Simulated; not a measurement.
# How long does CCSD(T) take for AlSiH5SF2?

AlSiH5SF2 has 10 atoms, and is taken here as neutral and with spin multiplicity 1. A run at the CCSD(T)/def2-TZVPP level (258 basis functions) finished in 20 s, on 8 threads of an Intel Xeon 6975P-C (Granite Rapids). Every run below took under a minute.

Neighbour distances include: Al–S 2.53 Å, Al–Si 2.44 Å, Al–F 1.66 Å, S–H 1.34 Å. The geometry need not be a minimum. Single points, run with an electronic-structure code. Each one ran with 8 threads of an Intel Xeon 6975P-C (Granite Rapids).

| Method | Basis | Energy (hartree) | Correlation energy (hartree) | HOMO–LUMO gap (eV) | Wall time | Notes |
| --- | --- | --- | --- | --- | --- | --- |
| BLYP-D4 | def2-TZVPP (258 functions) | −1133.08857 | – | – | 0.70 s |  |
| PBE-D4 | def2-TZVPP (258 functions) | −1132.44548 | – | – | 0.70 s |  |
| B97M-V | def2-TZVPP (258 functions) | −1132.78927 | – | – | 2.1 s |  |
| r²SCAN-D4 | def2-TZVPP (258 functions) | −1132.93613 | – | – | 1.2 s |  |
| HF | STO-3G (42 functions) | −1116.85952 | – | – | 0.10 s |  |
| B3LYP-D4 | def2-TZVPP (258 functions) | −1133.17769 | – | – | 1.0 s |  |
| PBE0-D4 | def2-TZVPP (258 functions) | −1132.53203 | – | 6.85 | 1.1 s |  |
| ωB97M-V | def2-TZVPP (258 functions) | −1132.97539 | – | – | 2.6 s |  |
| PBE-QIDH | def2-TZVPP (258 functions) | −1132.24777 | – | – | 1.8 s | 17 frozen orbitals |
| MP2 | def2-QZVPP (474 functions) | −1131.48396 | −0.98224 | – | 6.0 s | 17 frozen orbitals |
| RPA@PBE | def2-TZVPP (258 functions) | −1131.87672 | −1.48510 | – | 1.6 s | 17 frozen orbitals |
| CCSD(T) | def2-TZVPP (258 functions) | −1131.44527 | −0.98143 | – | 20 s | 17 frozen orbitals |

At the same numerical settings on the same kind of machine, PBE-QIDH/def2-TZVPP took about 0.86 times as long as B97M-V/def2-TZVPP, RPA@PBE/def2-TZVPP about 0.74 times and CCSD(T)/def2-TZVPP about 9.3 times. A ratio under one can come from fewer iterations or a quieter host. No ratio to B97M-V/def2-TZVPP is drawn for MP2/def2-QZVPP, since the runs differ in settings.

The CCSD(T)/def2-TZVPP run was launched with `dft run in.yaml --threads 8 --pin off --events-out ev --progress --plain --max-ram 19148MiB`.

Each time is the wall time of a single run on a host shared with other jobs, which makes it rough. The times of the program are those of a development build of December 2026. Unless noted, its times include a search for a lower state from other starts. The results hold for the settings shown, and need not be converged.
